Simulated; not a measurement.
H4O4 at 11 levels of theory: results, times and hardware

H4O4 (SMILES OO.OO) has 8 atoms, and is taken here as neutral and with spin multiplicity 1. A run at the CCSD(T)/def2-TZVPPD level (228 basis functions) needed 93 s, on 4 threads of an Arm Neoverse V1.

Neighbour distances: O–O 1.43 Å, O–H 0.96 to 0.97 Å. No bond of normal length joins H2O2 and H2O2, which come within 1.96 Å. Single points, computed with an electronic-structure code. Each run used 4 threads of an Arm Neoverse V1.

Method     Basis                        Energy (hartree)  Correlation energy (hartree)  HOMO–LUMO gap (eV)  Wall time  Notes
BLYP-D4    def2-TZVPPD (228 functions)  −303.22500        –                             –                   1.6 s
PBE-D4     def2-TZVPPD (228 functions)  −302.95212        –                             –                   1.4 s
B97M-V     def2-TZVPPD (228 functions)  −303.15183        –                             –                   4.9 s
r²SCAN-D4  def2-TZVPPD (228 functions)  −303.10245        –                             –                   2.9 s
HF         STO-3G (24 functions)        −297.52909        –                             –                   0.20 s
HSE06-D4   def2-TZVPPD (228 functions)  −302.91925        –                             –                   2.3 s
PBE0-D4    def2-TZVPPD (228 functions)  −302.93246        –                             8.26                2.3 s
ωB97M-V    def2-TZVPPD (228 functions)  −303.15843        –                             –                   4.6 s
B2PLYP     def2-TZVPPD (228 functions)  −303.05726        –                             –                   3.5 s      4 frozen orbitals
MP2        def2-QZVPPD (396 functions)  −302.78493        −1.07414                      –                   12 s       4 frozen orbitals
CCSD(T)    def2-TZVPPD (228 functions)  −302.75024        −1.05163                      –                   93 s       4 frozen orbitals

On like hardware and at like settings, ωB97M-V/def2-TZVPPD took about 3.4 times as long as PBE-D4/def2-TZVPPD, B2PLYP/def2-TZVPPD about 2.6 times and CCSD(T)/def2-TZVPPD about 68 times. No ratio to PBE-D4/def2-TZVPPD is drawn for MP2/def2-QZVPPD, since the runs differ in settings.

The CCSD(T)/def2-TZVPPD run was launched with:
    dft run in.yaml --threads 4 --pin off --events-out ev --progress --plain --max-ram 9574MiB

Times are wall-clock times, each measured once on a host shared with other jobs, which makes it rough. The program was a development build of December 2026, and later builds may differ in speed. Unless noted, its times include a search for a lower state from other starts. The results hold for the settings shown, and need not be converged.
